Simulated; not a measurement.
# LuAs: results and run times by method

The system is a crystal of composition LuAs. A run at the HSE06 level (2 atoms, 6×6×6 k mesh) needed 44 s, on 2 threads of an Arm Neoverse V2.

Cell: 2 atoms, space group P-6m2, edges of 3.936, 3.936 and 3.585 Å, angles of 90°, 90° and 120°, 24.05 Å³ per atom. Single points with forces, stress, populations and fields on a grid, run with an electronic-structure code. Settings: no spin polarisation. Each run used 2 threads of an Arm Neoverse V2.

| Method | Basis | k mesh | Gap (eV) | Pressure (GPa) | Wall time | Notes |
| --- | --- | --- | --- | --- | --- | --- |
| PBE | PAW, 420 eV | 10×10×10 | none | 0.0 | 25 s | also bands on a path, DOS and Bader charges |
| r²SCAN | PAW, 500 eV | 10×10×10 | none | −1.0 | 16 s |  |
| HSE06 | PAW, 420 eV | 6×6×6 | 0.01 | 0.3 | 44 s |  |

No ratio to PBE is drawn for r²SCAN or HSE06, since the runs differ in settings.

Starting cell: 2 atoms, space group P-6m2, edges of 3.945, 3.945 and 3.573 Å, angles of 90°, 90° and 120°, 24.07 Å³ per atom. Relaxation at fixed volume, run with an electronic-structure code. Settings: plane waves to 500 eV with PAW; a 10×10×10 k mesh; no spin polarisation. r²SCAN took 54 s on 2 threads of an Arm Neoverse V2. Result: no gap.

The HSE06 run was launched with `dft run input.yaml --threads 2 --pin off --max-ram 2662MiB --backend cpu --events-out ev --progress --plain --runs-dir out`.

Times are wall-clock times, each measured once on a host shared with other jobs, which makes it rough. The times of the program are those of a development build of December 2026. Gaps are read on the k mesh, which can miss the band edges. The results hold for the settings shown, and need not be converged.
